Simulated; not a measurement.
C5H8AlF at 4 levels of theory: results, times and hardware

C5H8AlF (SMILES CC#[C][Al]([F])[CH2]C) has 15 atoms, and is taken here as neutral and with spin multiplicity 1. A run at the CCSD(T)/def2-SVP level (142 basis functions) took 28 s, on 4 threads of an Arm Neoverse V1.

Neighbour distances: Al–F 1.67 Å, Al–C 1.90 to 1.95 Å, C–C 1.22 to 1.54 Å, C–H 1.10 to 1.11 Å. Single points, run with an electronic-structure code. Hardware for each run: 4 threads of an Arm Neoverse V1.

Method   Basis                       Energy (hartree)  Correlation energy (hartree)  HOMO–LUMO gap (eV)  Dipole (D)  Wall time  Notes
PBE0     def2-SVPD (211 functions)   −536.92948        –                             6.73                2.86        5.7 s      also forces
MP2      def2-TZVPP (340 functions)  −536.67945        −1.14675                      –                   –           11 s       11 frozen orbitals
CCSD(T)  def2-SVP (142 functions)    −536.11546        −1.00945                      –                   –           28 s       11 frozen orbitals

No ratio to PBE0/def2-SVPD is drawn for MP2/def2-TZVPP or CCSD(T)/def2-SVP, since the runs differ in settings.

Another geometry was used too. Neighbour distances: Al–F 1.66 Å, Al–C 1.93 to 2.01 Å, C–C 1.21 to 1.54 Å, C–H 1.09 to 1.10 Å. Single point, computed with an electronic-structure code. Settings: def2-SVP (142 functions); no search from other starts. r²SCAN-D4 took 1.9 s on 4 threads of an Arm Neoverse V1. Result: energy −537.16649 hartree.

The CCSD(T)/def2-SVP run was launched with:
    dft run input.yaml --threads 4 --pin off --max-ram 7830MiB --events-out events.jsonl --progress --plain --runs-dir runs

Times are wall-clock times, each measured once on a shared host, where other jobs can slow it. The program was a development build of December 2026, and later builds may differ in speed. Unless noted, its times include a search for a lower state from other starts. Results belong to these settings; their convergence is not shown here.
